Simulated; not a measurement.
# The cost of calculations on B2N2

B2N2 has 4 atoms, and is taken here with a charge of −1 and with spin multiplicity 4, which need not be its ground state. A run at the CCSD(T)/def2-TZVPPD level (148 basis functions) needed 16 s, on 4 threads of an Arm Neoverse V2, building on an earlier run. Every run below took under a minute.

Neighbour distances: B–N 1.32 to 1.35 Å. Single points, run with an electronic-structure code. Settings: unrestricted; no search from other starts; started from an earlier run. Each run used 4 threads of an Arm Neoverse V2.

| Method | Basis | Energy (hartree) | Correlation energy (hartree) | Wall time | Notes |
| --- | --- | --- | --- | --- | --- |
| LDA | def2-TZVPD (148 functions) | −157.69638 | – | 1.9 s |  |
| PBE-D4 | def2-TZVPD (148 functions) | −158.93783 | – | 4.2 s |  |
| B97M-V | def2-TZVPD (148 functions) | −159.13595 | – | 20 s |  |
| r²SCAN-D4 | def2-TZVPD (148 functions) | −159.05283 | – | 8.5 s |  |
| HF | def2-TZVPD (148 functions) | −158.23185 | – | 1.9 s |  |
| PBE0-D4 | def2-TZVPD (148 functions) | −158.93959 | – | 6.0 s |  |
| r²SCAN0-D4 | def2-TZVPD (148 functions) | −159.02904 | – | 10 s |  |
| B2PLYP | def2-TZVPD (148 functions) | −159.00299 | – | 18 s | 4 frozen orbitals |
| MP2 | def2-TZVPD (148 functions) | −158.73223 | −0.50038 | 4.8 s | 4 frozen orbitals |
| RPA@PBE | def2-TZVPD (148 functions) | −159.02961 | −0.84821 | 22 s | 4 frozen orbitals |
| CCSD(T) | def2-TZVPPD (148 functions) | −158.77991 | −0.54806 | 16 s | 4 frozen orbitals |

No ratio to PBE-D4/def2-TZVPD is drawn for the higher levels, because of different settings or a start from an earlier run. The highest filled level lies above zero in at least one run, where the extra charge is then held only by the finite basis.

The CCSD(T)/def2-TZVPPD run was launched with `dft run in.yaml --threads 4 --pin off --events-out ev --progress --plain --max-ram 3916MiB`.

Times are wall-clock times, each measured once on a host shared with other jobs, which makes it rough. The program was a development build of December 2026, and later builds may differ in speed. Results belong to these settings; their convergence is not shown here.
